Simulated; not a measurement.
# Mg2Cd3S2 at 2 levels of theory: results, times and hardware

The system is a crystal of composition Mg2Cd3S2. A run at the r²SCAN level (7 atoms, 12×12×12 k mesh) finished in 91 s, on 1 thread of an Intel Xeon 6975P-C (Granite Rapids).

Cell: 7 atoms, space group I4/mmm, edges of 14.251 Å, angles of 165.7°, 165.7° and 20.3°, 25.27 Å³ per atom. Single points with forces and stress, run with an electronic-structure code. Settings: a 12×12×12 k mesh; no spin polarisation. Hardware for each run: 1 thread of an Intel Xeon 6975P-C (Granite Rapids).

| Method | Basis | Gap (eV) | Pressure (GPa) | Largest force (eV/Å) | Wall time | Notes |
| --- | --- | --- | --- | --- | --- | --- |
| PBE | PAW, 420 eV | none | 0.0 | 0.008 | 3.0 min | also bands on a path, DOS, Bader charges, populations and fields on a grid |
| r²SCAN | PAW, 500 eV | none | −1.4 | 0.119 | 91 s |  |

No cost ratio is given, since the runs differ in settings.

The r²SCAN run was launched with `dft run input.yaml --threads 1 --pin off --max-ram 2560MiB --backend cpu --events-out ev --progress --plain --runs-dir out`.

Each time is the wall time of a single run on a host shared with other jobs, which makes it rough. The times of the program are those of a development build of December 2026. Results belong to these settings; their convergence is not shown here.
